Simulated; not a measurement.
# What r²SCAN and PBE0 cost for C5H5N3

C5H5N3 (SMILES Cc1nc[nH]c1C#N) has 13 atoms, and is taken here as neutral and with spin multiplicity 3, which need not be its ground state. A run at the PBE0/def2-SVPD level (200 basis functions) took 5.4 s, on 4 threads of an Arm Neoverse V2. Every run below took under ten seconds.

Neighbour distances: C–N 1.16 to 1.38 Å, C–C 1.39 to 1.49 Å, N–H 1.01 Å, C–H 1.09 to 1.10 Å. Single point, run with an electronic-structure code. Settings: def2-SVPD (200 functions); unrestricted. PBE0 took 5.4 s on 4 threads of an Arm Neoverse V2. Result: energy −356.99727 hartree.

Another geometry was used too. Neighbour distances: C–N 1.15 to 1.38 Å, C–C 1.39 to 1.48 Å, N–H 1.01 Å, C–H 1.07 to 1.09 Å. Single point, computed with an electronic-structure code. Settings: def2-SVP (137 functions); unrestricted; no search from other starts. r²SCAN-D4 took 3.3 s on 4 threads of an Arm Neoverse V2. Result: energy −357.18825 hartree.

The PBE0/def2-SVPD run was launched with `dft run input.yaml --threads 4 --pin off --max-ram 7830MiB --events-out events.jsonl --progress --plain --runs-dir runs`.

Times are wall-clock times, each measured once on a shared host, where other jobs can slow it. The program was a development build of December 2026, and later builds may differ in speed. Unless noted, its times include a search for a lower state from other starts. The results hold for the settings shown, and need not be converged.
